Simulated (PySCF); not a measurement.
# Timings for CH7N3Si2: PBE, B3LYP and more

CH7N3Si2 (SMILES N#C[SiH](N)[SiH2]N) has 13 atoms, and is taken here as neutral and with spin multiplicity 1. An NMR calculation at the B3LYP/pcSseg-1 level (151 basis functions) needed 20 s in PySCF, on 1 thread of an Arm Neoverse N1.

Neighbour distances include: Si–Si 2.34 Å, Si–N 1.72 to 1.73 Å, Si–C 1.89 Å, C–N 1.16 Å. NMR calculations, computed with PySCF 2.14.0 (with in-house routines). Settings: pcSseg-1 (151 functions); density fitting. Each one ran with 1 thread of an Arm Neoverse N1.

| Method | Mean C shielding (ppm) | Mean H shielding (ppm) | HOMO–LUMO gap (eV) | Wall time |
| --- | --- | --- | --- | --- |
| KT2 | 68.8 | 28.82 | 4.36 | 29 s |
| PBE | 56.4 | 28.85 | 4.39 | 29 s |
| B3LYP | 52.1 | 29.11 | 6.24 | 20 s |
| PBE0 | 55.3 | 28.94 | 6.65 | 20 s |
| mPW1PW91 | 54.7 | 29.01 | 6.70 | 20 s |

On like hardware and at like settings, PBE0 took about 0.70 times as long as PBE. A ratio under one can come from fewer iterations or a quieter host.

Each time is the wall time of a single run on a host shared with other jobs, which makes it rough. Results belong to these settings; their convergence is not shown here.
